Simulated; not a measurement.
What PBE and CCSD(T) cost for C3H8O2Sn

C3H8O2Sn (SMILES CC(C)[O][Sn][OH]) has 14 atoms, and is taken here as neutral and with spin multiplicity 1. A run at the CCSD(T)/def2-TZVPP level (317 basis functions) took 14 s, on one NVIDIA H100 GPU and 2 threads of an AMD EPYC 7R13 (Zen 3).

Neighbour distances include: Sn–O 1.97 to 1.98 Å, C–O 1.40 Å, C–C 1.52 Å, O–H 0.96 Å. Single points, run with an electronic-structure code. Settings: core potential. Each one ran with one NVIDIA H100 GPU and 2 threads of an AMD EPYC 7R13 (Zen 3).

Method     Basis                       Energy (hartree)  Correlation energy (hartree)  HOMO–LUMO gap (eV)  Dipole (D)  Wall time  Notes
PBE-D4     def2-TZVPP (317 functions)  −483.74033        –                             3.73                1.10        3.7 s      also forces
r²SCAN-D4  def2-TZVPP (317 functions)  −483.99034        –                             4.11                1.14        5.0 s      also forces
B3LYP-D4   def2-TZVPP (317 functions)  −484.15591        –                             5.33                1.03        4.5 s      also forces
PBE0-D4    def2-TZVPP (317 functions)  −483.75918        –                             5.77                –           6.0 s
ωB97X-V    def2-TZVPP (317 functions)  −483.94894        –                             9.94                –           8.5 s
B2PLYP     def2-TZVPP (317 functions)  −483.63859        –                             –                   –           9.5 s      9 frozen orbitals
MP2        def2-QZVPP (607 functions)  −483.12071        −1.60666                      –                   –           12 s       9 frozen orbitals
CCSD(T)    def2-TZVPP (317 functions)  −482.89342        −1.39489                      –                   –           14 s       9 frozen orbitals

No ratio to PBE-D4/def2-TZVPP is drawn for the higher levels, because of different settings or a GPU on a shared host.

Another geometry was used too. Neighbour distances include: Sn–O 1.98 Å, C–O 1.41 Å, C–C 1.52 Å, O–H 0.96 Å. Single points, run with an electronic-structure code. Settings: def2-TZVPP (317 functions); core potential. Each one ran with 4 threads of an Arm Neoverse V2.

Method   Energy (hartree)  Correlation energy (hartree)  HOMO–LUMO gap (eV)  Wall time  Notes
BLYP-D4  −483.94568        –                             3.67                3.2 s
RPA@PBE  −483.46362        −2.04279                      –                   13 s       9 frozen orbitals

At the same numerical settings on the same kind of machine, RPA@PBE took about 4.1 times as long as BLYP-D4.

The CCSD(T)/def2-TZVPP run was launched with:
    dft run in.yaml --threads 2 --pin off --events-out ev --progress --plain --max-ram 32768MiB --backend cuda --devices 0, --max-vram 18GiB

Each time is the wall time of a single run on a shared host, where other jobs can slow it. Other jobs may have used the GPU too. The program was a development build of December 2026, and later builds may differ in speed. Unless noted, its times include a search for a lower state from other starts. The results hold for the settings shown, and need not be converged.
